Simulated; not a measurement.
# Ru7 at 6 levels of theory: results, times and hardware

Ru7 has 7 atoms, and is taken here with a charge of +1 and with spin multiplicity 8, which need not be its ground state. A run at the RPA@PBE/def2-TZVP level (280 basis functions) needed 33 s, on 4 threads of an Intel Xeon 6975P-C (Granite Rapids), building on an earlier run. Every run below took under five minutes.

Neighbour distances: Ru–Ru 2.29 to 3.40 Å. Single points, computed with an electronic-structure code. Settings: def2-TZVP (280 functions); unrestricted; no search from other starts; core potential; started from an earlier run. Hardware for each run: 4 threads of an Intel Xeon 6975P-C (Granite Rapids).
- PBE-D4: 16 s; energy −664.52359 hartree
- r²SCAN-D4 (also forces): 76 s; energy −664.51701 hartree
- LC-ωPBE: 79 s; energy −663.94750 hartree
- PBE0-D4: 2.0 min; energy −664.01448 hartree
- MP2 (no frozen orbitals): 2.5 min; energy −661.61599 hartree, correlation energy −3.24593 hartree
- RPA@PBE (no frozen orbitals): 33 s; energy −662.85679 hartree, correlation energy −5.17731 hartree

No ratio to PBE-D4 is drawn for the higher levels, because of different settings or a start from an earlier run. ⟨S²⟩ of the unrestricted determinant reaches 22.43, against 15.75 for a pure spin state.

The RPA@PBE run was launched with `dft run in.yaml --threads 4 --pin off --events-out ev --progress --plain --max-ram 4787MiB`.

Each time is the wall time of a single run on a shared host, where other jobs can slow it. The program was a development build of December 2026, and later builds may differ in speed. Results belong to these settings; their convergence is not shown here.
